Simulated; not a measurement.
# C4H5B2Cl at 2 levels of theory: results, times and hardware

C4H5B2Cl (SMILES BC1=CC(Cl)=CB1) has 12 atoms, and is taken here as neutral and with spin multiplicity 1. A run at the r²SCAN-D4/def2-SVP level (127 basis functions) finished in 1.5 s, on 2 threads of an Intel Xeon 6975P-C (Granite Rapids). Every run below took under ten seconds.

Neighbour distances include: C–Cl 1.71 Å, C–C 1.34 to 1.48 Å, B–C 1.54 to 1.60 Å, C–H 1.08 Å. Single points, run with an electronic-structure code. Hardware for each run: 2 threads of an Intel Xeon 6975P-C (Granite Rapids).

| Method | Basis | Energy (hartree) | HOMO–LUMO gap (eV) | Wall time | Notes |
| --- | --- | --- | --- | --- | --- |
| r²SCAN-D4 | def2-SVP (127 functions) | −664.79761 | 1.99 | 1.5 s | no search from other starts |
| HF | STO-3G (44 functions) | −655.77652 | – | 0.24 s |  |

No cost ratio is given, since the runs differ in settings.

The r²SCAN-D4/def2-SVP run was launched with `dft run input.yaml --threads 2 --pin off --max-ram 5220MiB --events-out events.jsonl --progress --plain --runs-dir runs`.

Each time is the wall time of a single run on a host shared with other jobs, which makes it rough. The times of the program are those of a development build of December 2026. Unless noted, its times include a search for a lower state from other starts. Results belong to these settings; their convergence is not shown here.
